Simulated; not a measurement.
The cost of calculations on CH7NO2Si

CH7NO2Si has 12 atoms, and is taken here as neutral and with spin multiplicity 3, which need not be its ground state. A run at the ωB97M-V/STO-3G level (36 basis functions) finished in 79 s, on 4 threads of an Arm Neoverse V2.

Neighbour distances include: Si–O 1.54 Å, Si–N 1.88 Å, Si–C 2.14 Å, C–O 1.64 Å. No bond of normal length joins CH6NO2Si and H, which come within 1.22 Å. The geometry need not be a minimum. Single point with forces, computed with an electronic-structure code. Settings: STO-3G (36 functions); restricted open-shell. ωB97M-V took 79 s on 4 threads of an Arm Neoverse V2. Result: energy −529.40951 hartree, dipole 2.00 D.

Another geometry was used too. Neighbour distances include: Si–O 1.66 Å, Si–N 1.81 Å, Si–C 1.89 Å, C–O 1.44 Å. The geometry need not be a minimum. Single point with forces, run with an electronic-structure code. Settings: def2-TZVPP (264 functions); unrestricted. PBE took 25 s on 4 threads of an Arm Neoverse V2. Result: energy −536.55143 hartree, dipole 1.70 D.

The ωB97M-V/STO-3G run was launched with:
    dft run in.yaml --threads 4 --pin off --events-out ev --progress --plain --max-ram 10444MiB

Times are wall-clock times, each measured once on a shared host, where other jobs can slow it. The times of the program are those of a development build of December 2026. Unless noted, its times include a search for a lower state from other starts. The results hold for the settings shown, and need not be converged.
